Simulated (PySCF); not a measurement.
The cost of calculations on C2LuO4

C2LuO4 has 7 atoms, and is taken here with a charge of +1 and with spin multiplicity 1. A run at the M06-L level (117 basis functions) needed 16 s in PySCF, on 2 threads of an Arm Neoverse V2, building on an earlier run. Every run below took under a minute.

Neighbour distances: Lu–O 1.95 Å, Lu–C 2.90 Å, C–O 1.18 to 1.38 Å, C–C 1.57 Å. Single points with forces, run with PySCF 2.14.0. Settings: Lu lcecp-1-SVP with ECP60, O def2-SVP, C def2-SVP (117 functions); density fitting; 14 f electrons in the core, outside the multiplicity; started from an earlier run. Each one ran with 2 threads of an Arm Neoverse V2.

Method  Energy (hartree)  HOMO–LUMO gap (eV)  Wall time
PBE     −416.28582        1.71                13 s
M06-L   −416.62693        2.79                16 s

No ratio is drawn from the two times, because of a start from an earlier run.

The M06-L run was launched with:
    OMP_NUM_THREADS=2 python run.py

Each time is the wall time of a single run on a shared host, where other jobs can slow it. Results belong to these settings; their convergence is not shown here.
